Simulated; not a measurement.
# BGe2H4F: results and run times by method

BGe2H4F has 8 atoms, and is taken here as neutral and with spin multiplicity 1. A run at the r²SCAN-D4/def2-SVP level (112 basis functions) needed 1.1 s, on 2 threads of an Intel Xeon 6975P-C (Granite Rapids). Every run below took under ten seconds.

Neighbour distances include: Ge–Ge 2.49 Å, Ge–F 2.15 Å, B–Ge 2.31 to 2.51 Å, B–F 1.50 Å. Single points, run with an electronic-structure code. Each run used 2 threads of an Intel Xeon 6975P-C (Granite Rapids).

| Method | Basis | Energy (hartree) | HOMO–LUMO gap (eV) | Wall time | Notes |
| --- | --- | --- | --- | --- | --- |
| r²SCAN-D4 | def2-SVP (112 functions) | −4280.38822 | 2.90 | 1.1 s | no search from other starts |
| HF | STO-3G (50 functions) | −4228.10657 | – | 0.22 s |  |

No cost ratio is given, since the runs differ in settings.

The r²SCAN-D4/def2-SVP run was launched with `dft run input.yaml --threads 2 --pin off --max-ram 4350MiB --events-out events.jsonl --progress --plain --runs-dir runs`.

Times are wall-clock times, each measured once on a shared host, where other jobs can slow it. The program was a development build of December 2026, and later builds may differ in speed. Unless noted, its times include a search for a lower state from other starts. The results hold for the settings shown, and need not be converged.
